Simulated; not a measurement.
# What PBE and PBE0 cost for Mg8S8

Mg8S8 has 16 atoms, and is taken here with a charge of −1 and with spin multiplicity 2. A run at the PBE0-D4/def2-SVP level (288 basis functions) needed 72 s, on 4 threads of an Arm Neoverse V1. Every run below took under five minutes.

Neighbour distances: Mg–S 2.41 to 2.59 Å, Mg–Mg 2.93 to 3.38 Å. Single points, run with an electronic-structure code. Settings: def2-SVP (288 functions); unrestricted; no search from other starts. Each one ran with 4 threads of an Arm Neoverse V1.

| Method | Energy (hartree) | Wall time | Notes |
| --- | --- | --- | --- |
| PBE-D4 | −4783.41131 | 31 s | started from an earlier run |
| PBE0-D4 | −4783.83686 | 72 s |  |

No cost ratio is given, since the runs differ in settings.

The PBE0-D4 run was launched with `dft run in.yaml --threads 4 --pin off --events-out ev --progress --plain --max-ram 6963MiB`.

Times are wall-clock times, each measured once on a host shared with other jobs, which makes it rough. The times of the program are those of a development build of December 2026. Results belong to these settings; their convergence is not shown here.
